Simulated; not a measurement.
# The cost of calculations on GaBSi2H4

GaBSi2H4 has 8 atoms, and is taken here as neutral and with spin multiplicity 1. A run at the r²SCAN-D4/def2-SVP level (102 basis functions) needed 2.0 s, on 1 thread of an Intel Xeon 6975P-C (Granite Rapids). Every run below took under ten seconds.

Neighbour distances: Ga–Si 2.67 Å, Si–Si 2.25 Å, B–Si 2.10 Å, B–H 1.18 to 1.22 Å. No bond of normal length joins GaBSi2H3 and H, which come within 2.20 Å. Single points, run with an electronic-structure code. Each run used 1 thread of an Intel Xeon 6975P-C (Granite Rapids).
- r²SCAN-D4 (def2-SVP, 102 functions; no search from other starts): 2.0 s; energy −2530.39447 hartree, HOMO–LUMO gap 0.79 eV
- HF (STO-3G, 45 functions): 1.5 s; energy −2498.44409 hartree

No cost ratio is given, since the runs differ in settings.

The r²SCAN-D4/def2-SVP run was launched with `dft run input.yaml --threads 1 --pin off --max-ram 2610MiB --events-out events.jsonl --progress --plain --runs-dir runs`.

Each time is the wall time of a single run on a shared host, where other jobs can slow it. The program was a development build of December 2026, and later builds may differ in speed. Unless noted, its times include a search for a lower state from other starts. Results belong to these settings; their convergence is not shown here.
